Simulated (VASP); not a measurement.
# K3TaNb2O9: results and run times by method

The system is an interface cell of composition K3TaNb2O9. A run at the HSE06 level (15 atoms, 4×4×1 k mesh) took 20 min in VASP, on one NVIDIA H100 GPU and 4 MPI ranks on an AMD EPYC 7R13 (Zen 3).

Cell: 15 atoms, edges of 3.985, 3.985 and 11.965 Å, angles of 90°. Single points with forces and stress, computed with VASP 6.6.1. Settings: plane waves to 520 eV with PAW (K_sv, Nb_sv, O, Ta_pv); no spin polarisation.

| Method | k mesh | Gap (eV) | Largest force (eV/Å) | Wall time | Hardware | Notes |
| --- | --- | --- | --- | --- | --- | --- |
| PBEsol | 5×5×1 | 1.67 | 0.086 | 2.3 min | 1 MPI rank, AMD EPYC (Zen 3) | also fields on a grid |
| HSE06 | 4×4×1 | 2.84 | 0.161 | 20 min | 1 × NVIDIA H100 + 4 MPI ranks, AMD EPYC 7R13 (Zen 3) | PRECFOCK = Fast |

No ratio is drawn from the two times, since the runs differ in hardware and settings. The time of HSE06 includes a first step with PBE, which took 40 s. A busy host probably lengthened the run of HSE06.

Each step of the HSE06 run was launched with `mpirun -np 4 vasp_std > vasp.out`.

Times are wall-clock times, each measured once on a host shared with other jobs, which makes it rough. Other jobs may have used the GPU too. Gaps lie between the cell's highest filled and lowest empty level on the k mesh. Results belong to these settings; their convergence is not shown here.
